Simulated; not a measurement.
# CH8FNO2Si2 at 8 levels of theory: results, times and hardware

CH8FNO2Si2 (SMILES C[SiH](F)N[SiH](O)O) has 15 atoms, and is taken here as neutral and with spin multiplicity 1. A run at the CCSD(T)/def2-TZVPP level (351 basis functions) needed 11 s, on one NVIDIA H100 GPU and 2 threads of an AMD EPYC 7R13 (Zen 3). Every run below took under a minute.

Neighbour distances include: Si–F 1.62 Å, Si–O 1.64 Å, Si–N 1.71 to 1.73 Å, Si–C 1.85 Å. Single points, run with an electronic-structure code. Each one ran with one NVIDIA H100 GPU and 2 threads of an AMD EPYC 7R13 (Zen 3).

| Method | Basis | Energy (hartree) | Correlation energy (hartree) | HOMO–LUMO gap (eV) | Dipole (D) | Wall time | Notes |
| --- | --- | --- | --- | --- | --- | --- | --- |
| PBE-D4 | def2-TZVPP (351 functions) | −926.70860 | – | 6.45 | 3.26 | 2.4 s | also forces |
| r²SCAN-D4 | def2-TZVPP (351 functions) | −927.17076 | – | 7.41 | 3.34 | 3.0 s | also forces |
| PBE0-D4 | def2-TZVPP (351 functions) | −926.77979 | – | 8.72 | – | 2.1 s |  |
| ωB97M-V | def2-TZVPP (351 functions) | −927.23684 | – | 12.44 | 3.36 | 7.5 s | also forces |
| ωB97X-V | def2-TZVPP (351 functions) | −927.18182 | – | 13.03 | – | 2.8 s |  |
| B2PLYP | def2-TZVPP (351 functions) | −926.92078 | – | – | – | 3.4 s | 15 frozen orbitals |
| MP2 | def2-QZVPP (665 functions) | −925.95920 | −1.46553 | – | – | 4.5 s | 15 frozen orbitals |
| CCSD(T) | def2-TZVPP (351 functions) | −925.90344 | −1.44583 | – | – | 11 s | 15 frozen orbitals |

No ratio to PBE-D4/def2-TZVPP is drawn for the higher levels, because of different settings or a GPU on a shared host.

The CCSD(T)/def2-TZVPP run was launched with `dft run in.yaml --threads 2 --pin off --events-out ev --progress --plain --max-ram 22528MiB --backend cuda --devices 0, --max-vram 18GiB`.

Each time is the wall time of a single run on a host shared with other jobs, which makes it rough. Other jobs may have used the GPU too. The program was a development build of December 2026, and later builds may differ in speed. Unless noted, its times include a search for a lower state from other starts. The results hold for the settings shown, and need not be converged.
